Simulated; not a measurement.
# Timings for Ge2HClF: r²SCAN, CCSD(T) and more

Ge2HClF (SMILES [F][Ge]1<-[Cl][GeH]1) has 5 atoms, and is taken here as neutral and with spin multiplicity 2. A run at the CCSD(T)/def2-SVP level (101 basis functions) needed 28 s, on 2 threads of an AMD EPYC 7R43 (Zen 3). Every run below took under a minute.

Neighbour distances: Ge–Ge 2.67 Å, Ge–Cl 2.47 to 2.49 Å, Ge–F 1.76 Å, Ge–H 1.60 Å. Single points, run with an electronic-structure code. Settings: unrestricted. Hardware for each run: 2 threads of an AMD EPYC 7R43 (Zen 3).

| Method | Basis | Energy (hartree) | Correlation energy (hartree) | Dipole (D) | Wall time | Notes |
| --- | --- | --- | --- | --- | --- | --- |
| PBE0 | def2-TZVPD (203 functions) | −4713.99655 | – | 2.30 | 13 s | also forces |
| MP2 | def2-TZVPP (183 functions) | −4711.25848 | −0.89343 | – | 6.9 s | 24 frozen orbitals |
| CCSD(T) | def2-SVP (101 functions) | −4710.31586 | −0.76998 | – | 28 s | 24 frozen orbitals |

No ratio to PBE0/def2-TZVPD is drawn for MP2/def2-TZVPP or CCSD(T)/def2-SVP, since the runs differ in settings.

Another geometry was used too. Neighbour distances: Ge–Ge 2.66 Å, Ge–Cl 2.36 to 2.40 Å, Ge–F 1.83 Å, Ge–H 1.61 Å. Single point, computed with an electronic-structure code. Settings: def2-SVP (101 functions); unrestricted; no search from other starts. r²SCAN-D4 took 4.5 s on 2 threads of an AMD EPYC 7R43 (Zen 3). Result: energy −4713.87072 hartree.

The CCSD(T)/def2-SVP run was launched with `dft run input.yaml --threads 2 --pin off --max-ram 4350MiB --events-out events.jsonl --progress --plain --runs-dir runs`.

Times are wall-clock times, each measured once on a shared host, where other jobs can slow it. The program was a development build of December 2026, and later builds may differ in speed. Unless noted, its times include a search for a lower state from other starts. The results hold for the settings shown, and need not be converged.
